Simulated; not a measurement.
# What LDA and ωB97M-V cost for CH3ClF2SSi

CH3ClF2SSi (SMILES CS[Si](F)(F)Cl) has 9 atoms, and is taken here as neutral and with spin multiplicity 3, which need not be its ground state. A run at the ωB97M-V/def2-TZVPD level (279 basis functions) needed 28 s, on 4 threads of an Arm Neoverse V1. Every run below took under a minute.

Neighbour distances include: Si–Cl 2.02 Å, Si–S 2.08 Å, Si–F 1.58 Å, C–S 1.82 Å. Single points, computed with an electronic-structure code. Settings: unrestricted. Each one ran with 4 threads of an Arm Neoverse V1.

| Method | Basis | Energy (hartree) | Dipole (D) | Wall time | Notes |
| --- | --- | --- | --- | --- | --- |
| LDA | def2-mTZVP (132 functions) | −1381.95556 | 1.71 | 3.2 s | also forces |
| ωB97M-V | def2-TZVPD (279 functions) | −1387.52386 | – | 28 s | no search from other starts |

No cost ratio is given, since the runs differ in settings.

The ωB97M-V/def2-TZVPD run was launched with `dft run in.yaml --threads 4 --pin off --events-out ev --progress --plain --max-ram 10444MiB`.

Each time is the wall time of a single run on a shared host, where other jobs can slow it. The program was a development build of December 2026, and later builds may differ in speed. Unless noted, its times include a search for a lower state from other starts. The results hold for the settings shown, and need not be converged.
